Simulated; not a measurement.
# C4H8O4Si: results and run times by method

C4H8O4Si has 17 atoms, and is taken here with a charge of +1 and with spin multiplicity 2. A run at the PBE0-D4/def2-TZVP level (333 basis functions) needed 41 s, on 4 threads of an Intel Xeon at 2.5 GHz. Every run below took under five minutes.

Neighbour distances include: Si–O 1.72 Å, C–O 1.21 to 1.35 Å, C–C 1.50 Å, Si–H 1.48 Å. Single points, computed with an electronic-structure code. Settings: def2-TZVP (333 functions); unrestricted; no search from other starts. Each one ran with 4 threads of an Intel Xeon at 2.5 GHz.

| Method | Energy (hartree) | Wall time | Notes |
| --- | --- | --- | --- |
| PBE-D4 | −746.95436 | 14 s | started from an earlier run |
| HF | −744.50945 | 2.4 min | started from an earlier run |
| PBE0-D4 | −746.96418 | 41 s |  |

No ratio to PBE-D4 is drawn for PBE0-D4, since the runs differ in settings.

The PBE0-D4 run was launched with `dft run in.yaml --threads 4 --pin off --events-out ev --progress --plain --max-ram 4787MiB`.

Times are wall-clock times, each measured once on a host shared with other jobs, which makes it rough. The times of the program are those of a development build of December 2026. The results hold for the settings shown, and need not be converged.
